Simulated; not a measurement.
# AlH4OCl: results and run times by method

AlH4OCl has 7 atoms, and is taken here as neutral and with spin multiplicity 1. A geometry optimisation at the PBE0-D4/def2-SVP level (70 basis functions) took 29 s, on 1 thread of an Arm Neoverse V1. Every run below took under a minute.

Neighbour distances at the start include: Al–Cl 2.09 Å, Al–O 1.75 Å, Al–H 1.57 Å, O–H 0.96 Å. No bond of normal length joins AlH2OCl and H2, which come within 2.22 Å. Geometry optimisation, run with an electronic-structure code. Settings: def2-SVP (70 functions). PBE0-D4 took 29 s on 1 thread of an Arm Neoverse V1. Result: energy −779.71386 hartree, dipole 2.74 D.

Neighbour distances at the start include: Al–Cl 2.20 Å, Al–O 1.71 Å, Al–H 1.58 Å, O–H 0.97 Å. No bond of normal length joins AlH2OCl and H2, which come within 2.47 Å. Geometry optimisation, run with an electronic-structure code. Settings: def2-SVP (70 functions). PBE-D4 took 17 s on 1 thread of an Arm Neoverse V2. Result: energy −779.64861 hartree, dipole 1.34 D.

The PBE0-D4 run was launched with `dft run input.yaml --threads 1 --pin off --max-ram 2048MiB --backend cpu --events-out ev --progress --plain --runs-dir out`.

Each time is the wall time of a single run on a host shared with other jobs, which makes it rough. The program was a development build of December 2026, and later builds may differ in speed. Unless noted, its times include a search for a lower state from other starts. Results belong to these settings; their convergence is not shown here.
